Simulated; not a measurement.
# CH6OSi at 2 levels of theory: results, times and hardware

CH6OSi has 9 atoms, and is taken here as neutral and with spin multiplicity 1. A run at the r²SCAN-D4/def2-SVP level (76 basis functions) needed 2.3 s, on 2 threads of an Intel Xeon at 2.5 GHz (Skylake/Cascade Lake). Every run below took under ten seconds.

Neighbour distances: Si–C 1.92 Å, Si–H 1.51 Å, O–H 0.96 Å, C–H 1.09 Å. No bond of normal length joins CH4Si and H2O, which come within 2.39 Å. Single points, run with an electronic-structure code. Each one ran with 2 threads of an Intel Xeon at 2.5 GHz (Skylake/Cascade Lake).
- r²SCAN-D4 (def2-SVP, 76 functions; no search from other starts): 2.3 s; energy −406.09901 hartree
- HF (STO-3G, 25 functions): 0.42 s; energy −400.25071 hartree

No ratio is drawn from the two times, since the runs differ in settings.

The r²SCAN-D4/def2-SVP run was launched with `dft run input.yaml --threads 2 --pin off --max-ram 4350MiB --events-out events.jsonl --progress --plain --runs-dir runs`.

Each time is the wall time of a single run on a host shared with other jobs, which makes it rough. The program was a development build of December 2026, and later builds may differ in speed. Unless noted, its times include a search for a lower state from other starts. Results belong to these settings; their convergence is not shown here.
